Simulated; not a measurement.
# C6H5N at 3 levels of theory: results, times and hardware

C6H5N (SMILES C#Cn1cccc1) has 12 atoms, and is taken here as neutral and with spin multiplicity 1. A run at the CCSD(T)/def2-SVP level (123 basis functions) took 44 s, on 2 threads of an Intel Xeon at 2.5 GHz (Skylake/Cascade Lake). Every run below took under a minute.

Neighbour distances: C–N 1.35 to 1.39 Å, C–C 1.21 to 1.43 Å, C–H 1.07 to 1.09 Å. Single points, computed with an electronic-structure code. Each run used 2 threads of an Intel Xeon at 2.5 GHz (Skylake/Cascade Lake).
- MP2 (def2-TZVPP, 287 functions; 7 frozen orbitals): 33 s; energy −285.70430 hartree, correlation energy −1.13347 hartree
- CCSD(T) (def2-SVP, 123 functions; 7 frozen orbitals): 44 s; energy −285.26966 hartree, correlation energy −1.01225 hartree

No cost ratio is given, since the runs differ in settings.

Another geometry was used too. Neighbour distances: C–N 1.34 to 1.37 Å, C–C 1.20 to 1.41 Å, C–H 1.05 to 1.07 Å. Single point, computed with an electronic-structure code. Settings: def2-SVP (123 functions); no search from other starts. r²SCAN-D4 took 4.2 s on 2 threads of an Intel Xeon at 2.5 GHz (Skylake/Cascade Lake). Result: energy −285.91936 hartree, HOMO–LUMO gap 4.92 eV.

The CCSD(T)/def2-SVP run was launched with `dft run input.yaml --threads 2 --pin off --max-ram 5220MiB --events-out events.jsonl --progress --plain --runs-dir runs`.

Each time is the wall time of a single run on a shared host, where other jobs can slow it. The times of the program are those of a development build of December 2026. Unless noted, its times include a search for a lower state from other starts. Results belong to these settings; their convergence is not shown here.
